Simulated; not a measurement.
Mg3ZnS4 at 4 levels of theory: results, times and hardware

The system is a crystal of composition Mg3ZnS4. A run at the HSE06 level (8 atoms, 6×6×2 k mesh) needed 99 s, on 4 threads of an Intel Xeon Platinum 8488C (Sapphire Rapids). Every run below took under five minutes.

Cell: 8 atoms, space group P3m1, edges of 3.966, 3.966 and 12.864 Å, angles of 90°, 90° and 120°, 21.90 Å³ per atom. Single points with forces, stress and bands on a path, computed with an electronic-structure code. Settings: no spin polarisation. Hardware for each run: 4 threads of an Intel Xeon Platinum 8488C (Sapphire Rapids).

Method  Basis        k mesh   Gap (eV)  Pressure (GPa)  Largest force (eV/Å)  Wall time  Notes
PBE     PAW, 420 eV  12×12×2  2.74      1.3             0.059                 9.1 s      also fields on a grid
r²SCAN  PAW, 500 eV  12×12×2  3.31      0.0             0.003                 9.4 s
HSE06   PAW, 420 eV  6×6×2    3.91      0.3             0.094                 99 s       also fields on a grid
PBE0    PAW, 420 eV  6×6×2    4.58      0.2             0.083                 1.7 min

No ratio to PBE is drawn for r²SCAN, HSE06 or PBE0, since the runs differ in settings.

Starting cell: 8 atoms, space group P3m1, edges of 3.995, 3.995 and 12.949 Å, angles of 90°, 90° and 120°, 22.37 Å³ per atom. Relaxation of cell and atoms, run with an electronic-structure code. Further output: fields on a grid. Settings: plane waves to 500 eV with PAW; a 6×6×2 k mesh; no spin polarisation. r²SCAN took 13 s on 4 threads of an Intel Xeon Platinum 8488C (Sapphire Rapids). Result: relaxed volume 21.90 Å³/atom, gap 3.31 eV.

The HSE06 run was launched with:
    dft run input.yaml --threads 4 --pin off --max-ram 5529MiB --backend cpu --events-out ev --progress --plain --runs-dir out

Times are wall-clock times, each measured once on a host shared with other jobs, which makes it rough. The times of the program are those of a development build of December 2026. Gaps are read on the k mesh, which can miss the band edges. The results hold for the settings shown, and need not be converged.
